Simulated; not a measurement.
# What LDA and r²SCAN cost for TiCl3

The system is a crystal of composition TiCl3. A run at the r²SCAN level (8 atoms, 6×6×6 k mesh) finished in 82 s, on 2 threads of an AMD EPYC 7R43 (Zen 3). Every run below took under five minutes.

Cell: 8 atoms, space group P6_3/mcm, edges of 6.270, 6.270 and 5.820 Å, angles of 90°, 90° and 120°, 24.77 Å³ per atom. Single points with forces, stress and populations, run with an electronic-structure code. Settings: spin-polarised.

| Method | Basis | k mesh | Gap (eV) | Pressure (GPa) | Largest force (eV/Å) | Wall time | Hardware | Notes |
| --- | --- | --- | --- | --- | --- | --- | --- | --- |
| LDA+U | PAW, 420 eV | 4×4×4 | none | −5.1 | 0.814 | 2.5 s | 4 threads, Intel Xeon 6975P-C (Granite Rapids) | U = 3 eV on Ti; total moment held |
| PBEsol+U | PAW, 420 eV | 4×4×4 | none | −2.9 | 0.651 | 2.5 s | 4 threads, Intel Xeon 6975P-C (Granite Rapids) | U = 3 eV on Ti; total moment held |
| r²SCAN | PAW, 500 eV | 6×6×6 | 0.67 | −2.2 | 0.626 | 82 s | 2 threads, AMD EPYC 7R43 (Zen 3) | also fields on a grid |

No ratio to LDA+U is drawn for r²SCAN, since the runs differ in hardware and settings. The forces show that the atoms are well away from equilibrium.

The r²SCAN run was launched with `dft run input.yaml --threads 2 --pin off --max-ram 5120MiB --backend cpu --events-out ev --progress --plain --runs-dir out`.

Times are wall-clock times, each measured once on a shared host, where other jobs can slow it. The times of the program are those of a development build of December 2026. Gaps are read on the k mesh, which can miss the band edges. Some runs may not have reached the lowest state. Results belong to these settings; their convergence is not shown here.
